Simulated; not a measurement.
# InSi2H3Cl: results and run times by method

InSi2H3Cl has 7 atoms, and is taken here as neutral and with spin multiplicity 2. A run at the CCSD(T)/def2-SVP level (95 basis functions) finished in 11 s, on 2 threads of an Intel Xeon 6975P-C (Granite Rapids). Every run below took under a minute.

Neighbour distances include: In–Cl 2.97 Å, In–Si 2.78 Å, Si–Cl 2.20 Å, Si–Si 2.31 Å. Single points, computed with an electronic-structure code. Settings: unrestricted; core potential. Each one ran with 2 threads of an Intel Xeon 6975P-C (Granite Rapids).

| Method | Basis | Energy (hartree) | Correlation energy (hartree) | Wall time | Notes |
| --- | --- | --- | --- | --- | --- |
| MP2 | def2-TZVPP (218 functions) | −1229.05687 | −0.68186 | 12 s | 19 frozen orbitals |
| CCSD(T) | def2-SVP (95 functions) | −1228.45733 | −0.44721 | 11 s | 19 frozen orbitals |

No cost ratio is given, since the runs differ in settings.

Another geometry was used too. Neighbour distances include: In–Cl 2.54 Å, In–Si 2.87 Å, Si–Cl 2.64 Å, Si–Si 2.28 Å. Single point, computed with an electronic-structure code. Settings: def2-SVP (95 functions); unrestricted; no search from other starts; core potential. r²SCAN-D4 took 2.1 s on 2 threads of an Intel Xeon 6975P-C (Granite Rapids). Result: energy −1230.78161 hartree.

The CCSD(T)/def2-SVP run was launched with `dft run input.yaml --threads 2 --pin off --max-ram 4350MiB --events-out events.jsonl --progress --plain --runs-dir runs`.

Times are wall-clock times, each measured once on a host shared with other jobs, which makes it rough. The times of the program are those of a development build of December 2026. Unless noted, its times include a search for a lower state from other starts. The results hold for the settings shown, and need not be converged.
